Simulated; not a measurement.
# How long does PBE0 take for HfH2O3?

HfH2O3 has 6 atoms, and is taken here with a charge of +1 and with spin multiplicity 2. A run at the PBE0-D4/def2-TZVP level (145 basis functions) took 3.7 s, on 4 threads of an Arm Neoverse V1, building on an earlier run. Every run below took under ten seconds.

Neighbour distances: Hf–O 1.94 to 1.95 Å, O–O 1.52 Å, Hf–H 1.88 Å, O–H 0.96 Å. Single points, computed with an electronic-structure code. Settings: no search from other starts; core potential. Each one ran with 4 threads of an Arm Neoverse V1.
- PBE-D4 (def2-TZVP, 145 functions; unrestricted; started from an earlier run): 2.8 s; energy −274.46836 hartree
- r²SCAN-D4 (def2-TZVP, 145 functions; unrestricted; started from an earlier run): 5.5 s; energy −274.58031 hartree
- HSE06 (def2-mTZVPP, 118 functions; restricted open-shell; also forces): 4.2 s; energy −274.35461 hartree
- PBE0-D4 (def2-TZVP, 145 functions; unrestricted; started from an earlier run): 3.7 s; energy −274.40129 hartree

No ratio to PBE-D4/def2-TZVP is drawn for r²SCAN-D4/def2-TZVP, HSE06/def2-mTZVPP or PBE0-D4/def2-TZVP, because of different settings or a start from an earlier run.

The PBE0-D4/def2-TZVP run was launched with `dft run in.yaml --threads 4 --pin off --events-out ev --progress --plain --max-ram 3916MiB`.

Times are wall-clock times, each measured once on a host shared with other jobs, which makes it rough. The program was a development build of December 2026, and later builds may differ in speed. Results belong to these settings; their convergence is not shown here.
